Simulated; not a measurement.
# CaIr2 at 2 levels of theory: results, times and hardware

The system is a crystal of composition CaIr2. A relaxation of cell and atoms at the r²SCAN level (6 atoms, 6×6×2 k mesh) needed 2.4 min, on 1 thread of a virtual AMD Turin (Zen 5).

Starting cell: 6 atoms, space group P6_3/mmc, edges of 3.138, 3.138 and 12.205 Å, angles of 90°, 90° and 120°, 17.34 Å³ per atom. Relaxations of cell and atoms, run with an electronic-structure code. Settings: a 6×6×2 k mesh; no spin polarisation.

| Method | Basis | Relaxed volume (Å³/atom) | Gap (eV) | Wall time | Hardware |
| --- | --- | --- | --- | --- | --- |
| PBE | PAW, 420 eV | 17.09 | none | 40 s | 1 thread, Intel Xeon Platinum 8581C (Emerald Rapids) |
| r²SCAN | PAW, 500 eV | 16.69 | none | 2.4 min | 1 thread, virtual AMD Turin (Zen 5) |

No ratio is drawn from the two times, since the runs differ in hardware and settings.

The r²SCAN run was launched with `dft run input.yaml --threads 1 --pin off --max-ram 3072MiB --backend cpu --events-out ev --progress --plain --runs-dir out`.

Each time is the wall time of a single run on a shared host, where other jobs can slow it. The program was a development build of December 2026, and later builds may differ in speed. Results belong to these settings; their convergence is not shown here.
